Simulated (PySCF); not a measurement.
# What revPBE and B3LYP cost for C7H6OS

C7H6OS (SMILES Oc1ccccc1C=S) has 15 atoms, and is taken here as neutral and with spin multiplicity 1. An NMR calculation at the B3LYP/pcSseg-1 level (190 basis functions) took 28 s in PySCF, on 1 thread of an Intel Xeon Platinum 8488C (Sapphire Rapids).

Neighbour distances include: C–S 1.63 Å, C–O 1.34 Å, C–C 1.38 to 1.43 Å, O–H 0.97 Å. NMR calculation, run with PySCF 2.14.0 (with in-house routines). Settings: pcSseg-1 (190 functions); density fitting. B3LYP took 28 s on 1 thread of an Intel Xeon Platinum 8488C (Sapphire Rapids). Result: mean C shielding 27.9 ppm, mean H shielding 24.24 ppm, HOMO–LUMO gap 3.06 eV.

Another geometry was used too. Neighbour distances include: C–S 1.63 Å, C–O 1.35 Å, C–C 1.37 to 1.43 Å, O–H 0.97 Å. NMR calculation, computed with PySCF 2.14.0 (with in-house routines). Settings: pcSseg-1 (190 functions); density fitting; continuum solvent, dimethylsulfoxide. revPBE took 21 s on 1 thread of an Arm Neoverse V1. Result: mean C shielding 36.3 ppm, mean H shielding 23.34 ppm, HOMO–LUMO gap 1.89 eV.

Times are wall-clock times, each measured once on a host shared with other jobs, which makes it rough. Results belong to these settings; their convergence is not shown here.
